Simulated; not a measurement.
The cost of calculations on GeSiH6SO

GeSiH6SO (SMILES O[SiH2][GeH2][SH]) has 10 atoms, and is taken here as neutral and with spin multiplicity 1. A run at the CCSD(T)/def2-TZVPP level (247 basis functions) needed 90 s, on 4 threads of an Intel Xeon Platinum 8488C (Sapphire Rapids). Every run below took under five minutes.

Neighbour distances include: Ge–S 2.23 Å, Ge–Si 2.38 Å, Si–O 1.65 Å, Ge–H 1.54 Å. Single points, computed with an electronic-structure code. Each one ran with 4 threads of an Intel Xeon Platinum 8488C (Sapphire Rapids).

Method     Basis                       Energy (hartree)  Correlation energy (hartree)  HOMO–LUMO gap (eV)  Dipole (D)  Wall time  Notes
PBE-D4     def2-TZVPP (247 functions)  −2842.92604       –                             4.50                2.42        1.8 s      also forces
r²SCAN-D4  def2-TZVPP (247 functions)  −2843.54664       –                             5.08                2.55        3.3 s      also forces
PBE0-D4    def2-TZVPP (247 functions)  −2843.04587       –                             6.52                –           2.7 s
ωB97M-V    def2-TZVPP (247 functions)  −2843.44861       –                             10.32               2.58        7.5 s      also forces
ωB97X-V    def2-TZVPP (247 functions)  −2843.32331       –                             10.81               –           5.5 s
B2PLYP     def2-TZVPP (247 functions)  −2842.97564       –                             –                   –           4.0 s      20 frozen orbitals
MP2        def2-QZVPP (466 functions)  −2841.49712       −1.11212                      –                   –           17 s       20 frozen orbitals
CCSD(T)    def2-TZVPP (247 functions)  −2841.19918       −0.88051                      –                   –           90 s       20 frozen orbitals

At the same numerical settings on the same kind of machine, r²SCAN-D4/def2-TZVPP took about 1.9 times as long as PBE-D4/def2-TZVPP, and ωB97M-V/def2-TZVPP about 4.3 times. No ratio to PBE-D4/def2-TZVPP is drawn for the other higher levels, since the runs differ in settings.

The CCSD(T)/def2-TZVPP run was launched with:
    dft run in.yaml --threads 4 --pin off --events-out ev --progress --plain --max-ram 10444MiB

Each time is the wall time of a single run on a shared host, where other jobs can slow it. The program was a development build of December 2026, and later builds may differ in speed. Unless noted, its times include a search for a lower state from other starts. Results belong to these settings; their convergence is not shown here.
